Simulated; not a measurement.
# CH4BFSe: results and run times by method

CH4BFSe (SMILES CB(F)[SeH]) has 8 atoms, and is taken here as neutral and with spin multiplicity 1. A run at the CCSD(T)/def2-TZVP level (165 basis functions) finished in 67 s, on 2 threads of an Arm Neoverse V1. Every run below took under five minutes.

Neighbour distances include: B–Se 1.95 Å, B–F 1.34 Å, B–C 1.56 Å, Se–H 1.47 Å. Single points, computed with an electronic-structure code. Each one ran with 2 threads of an Arm Neoverse V1.

| Method | Basis | Energy (hartree) | Correlation energy (hartree) | HOMO–LUMO gap (eV) | Dipole (D) | Wall time | Notes |
| --- | --- | --- | --- | --- | --- | --- | --- |
| PBE0 | def2-TZVPD (207 functions) | −2566.45608 | – | 7.09 | 1.82 | 7.5 s | also forces |
| CCSD(T) | def2-TZVP (165 functions) | −2565.16979 | −0.84259 | – | – | 67 s | 12 frozen orbitals |

No cost ratio is given, since the runs differ in settings.

Another geometry was used too. Neighbour distances include: B–Se 1.92 Å, B–F 1.32 Å, B–C 1.58 Å, Se–H 1.44 Å. Single point, run with an electronic-structure code. Settings: def2-SVP (94 functions); no search from other starts. r²SCAN-D4 took 1.5 s on 2 threads of an Arm Neoverse V1. Result: energy −2566.34381 hartree.

The CCSD(T)/def2-TZVP run was launched with `dft run input.yaml --threads 2 --pin off --max-ram 4350MiB --events-out events.jsonl --progress --plain --runs-dir runs`.

Each time is the wall time of a single run on a host shared with other jobs, which makes it rough. The times of the program are those of a development build of December 2026. Unless noted, its times include a search for a lower state from other starts. Results belong to these settings; their convergence is not shown here.
